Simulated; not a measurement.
# P2H5Br at 11 levels of theory: results, times and hardware

P2H5Br (SMILES Br.PP) has 8 atoms, and is taken here as neutral and with spin multiplicity 1. A run at the CCSD(T)/def2-SVP level (93 basis functions) took 9.0 s, on 1 thread of an Intel Xeon at 2.7 GHz. Every run below took under a minute.

Neighbour distances: P–P 2.15 Å, Br–H 1.41 Å, P–H 1.39 to 1.40 Å. No bond of normal length joins HBr and P2H4, which come within 3.31 Å. Single points, computed with an electronic-structure code. Settings: def2-SVP (93 functions). Hardware for each run: 1 thread of an Intel Xeon at 2.7 GHz.

| Method | Energy (hartree) | Correlation energy (hartree) | Wall time | Notes |
| --- | --- | --- | --- | --- |
| BLYP-D3(BJ) | −3259.33274 | – | 2.2 s |  |
| revPBE-D3(BJ)-ATM | −3258.98349 | – | 2.8 s |  |
| B97M-V | −3258.69174 | – | 12 s |  |
| HF | −3256.25667 | – | 2.2 s |  |
| B3LYP-D3(BJ)-ATM | −3259.40074 | – | 4.2 s |  |
| BHLYP-D4 | −3259.30918 | – | 3.6 s |  |
| CAM-B3LYP | −3259.44893 | – | 4.8 s |  |
| B2PLYP | −3258.63940 | – | 6.3 s | 19 frozen orbitals |
| MP2 | −3256.74859 | −0.49192 | 3.0 s | 19 frozen orbitals |
| RPA@PBE | −3257.05116 | −0.82548 | 5.7 s | 19 frozen orbitals |
| CCSD(T) | −3256.81184 | −0.55517 | 9.0 s | 19 frozen orbitals |

With matching settings and hardware, B2PLYP took about 2.9 times as long as BLYP-D3(BJ), MP2 about 1.4 times and RPA@PBE about 2.6 times. No ratio to BLYP-D3(BJ) is drawn for B97M-V or CCSD(T), since the runs differ in settings. MP2 gives 89 % of the correlation energy of CCSD(T).

The CCSD(T) run was launched with `dft run molecule.yaml --threads 1 --pin off --max-ram 2610MiB --events-out events.jsonl --progress --plain --runs-dir runs`.

Times are wall-clock times, each measured once on a host shared with other jobs, which makes it rough. The program was a development build of December 2026, and later builds may differ in speed. Unless noted, its times include a search for a lower state from other starts. Results belong to these settings; their convergence is not shown here.
